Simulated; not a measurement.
# CH5GaOTe at 2 levels of theory: results, times and hardware

CH5GaOTe (SMILES [H][Te+2]([H])([H])C[O+]=[Ga-3]) has 9 atoms, and is taken here as neutral and with spin multiplicity 1. A run at the r²SCAN-D4/def2-SVP level (111 basis functions) finished in 2.3 s, on 2 threads of an Arm Neoverse V2.

Neighbour distances include: C–Te 2.16 Å, Ga–O 1.76 Å, C–O 1.37 Å, Te–H 1.63 to 1.89 Å. Single points, run with an electronic-structure code. Each one ran with 2 threads of an Arm Neoverse V2.

| Method | Basis | Energy (hartree) | Wall time | Notes |
| --- | --- | --- | --- | --- |
| r²SCAN-D4 | def2-SVP (111 functions) | −2308.80361 | 2.3 s | no search from other starts; core potential |
| HF | STO-3G (60 functions) | −8561.90140 | 2.7 s |  |

No ratio is drawn from the two times, since the runs differ in settings.

The r²SCAN-D4/def2-SVP run was launched with `dft run input.yaml --threads 2 --pin off --max-ram 4350MiB --events-out events.jsonl --progress --plain --runs-dir runs`.

Each time is the wall time of a single run on a host shared with other jobs, which makes it rough. The program was a development build of December 2026, and later builds may differ in speed. Unless noted, its times include a search for a lower state from other starts. Results belong to these settings; their convergence is not shown here.
